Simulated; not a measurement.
What HF and B3LYP cost for SiH3OBrCl2

SiH3OBrCl2 has 8 atoms, and is taken here as neutral and with spin multiplicity 1. A geometry optimisation at the B3LYP/def2-SVP level (115 basis functions) finished in 29 s, on 2 threads of an Intel Xeon Platinum 8488C (Sapphire Rapids).

Neighbour distances at the start: Si–Br 2.29 Å, Si–Cl 2.05 to 2.07 Å, Si–H 1.47 Å, O–H 0.97 Å. No bond of normal length joins SiHBrCl2 and H2O, which come within 2.79 Å. Geometry optimisation, computed with an electronic-structure code. Settings: def2-SVP (115 functions). B3LYP took 29 s on 2 threads of an Intel Xeon Platinum 8488C (Sapphire Rapids). Result: energy −3860.53368 hartree, dipole 1.95 D.

Neighbour distances at the start: Si–Br 2.28 Å, Si–Cl 2.04 to 2.05 Å, Si–H 1.46 Å, O–H 0.95 Å. No bond of normal length joins SiHBrCl2 and H2O, which come within 2.81 Å. Geometry optimisation, computed with an electronic-structure code. Settings: def2-SVP (115 functions). HF took 11 s on 2 threads of an Intel Xeon 6975P-C (Granite Rapids). Result: energy −3856.34900 hartree, dipole 1.87 D.

The B3LYP run was launched with:
    dft run input.yaml --threads 2 --pin off --max-ram 3072MiB --backend cpu --events-out ev --progress --plain --runs-dir out

Times are wall-clock times, each measured once on a host shared with other jobs, which makes it rough. The program was a development build of December 2026, and later builds may differ in speed. Unless noted, its times include a search for a lower state from other starts. Results belong to these settings; their convergence is not shown here.
